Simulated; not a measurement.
# Timings for C4H4N2OSe: HF and r²SCAN

C4H4N2OSe (SMILES C=COc1cn[se]n1) has 12 atoms, and is taken here as neutral and with spin multiplicity 1. A run at the r²SCAN-D4/def2-SVP level (150 basis functions) finished in 2.2 s, on 4 threads of an Arm Neoverse V1. Every run below took under ten seconds.

Neighbour distances include: N–Se 1.77 Å, C–O 1.33 to 1.37 Å, C–N 1.30 to 1.31 Å, C–C 1.32 to 1.43 Å. Single points, run with an electronic-structure code. Each run used 4 threads of an Arm Neoverse V1.

| Method | Basis | Energy (hartree) | Wall time | Notes |
| --- | --- | --- | --- | --- |
| r²SCAN-D4 | def2-SVP (150 functions) | −2740.31690 | 2.2 s | no search from other starts |
| HF | STO-3G (57 functions) | −2706.74130 | 0.28 s |  |

No ratio is drawn from the two times, since the runs differ in settings.

The r²SCAN-D4/def2-SVP run was launched with `dft run input.yaml --threads 4 --pin off --max-ram 7830MiB --events-out events.jsonl --progress --plain --runs-dir runs`.

Each time is the wall time of a single run on a shared host, where other jobs can slow it. The times of the program are those of a development build of December 2026. Unless noted, its times include a search for a lower state from other starts. The results hold for the settings shown, and need not be converged.
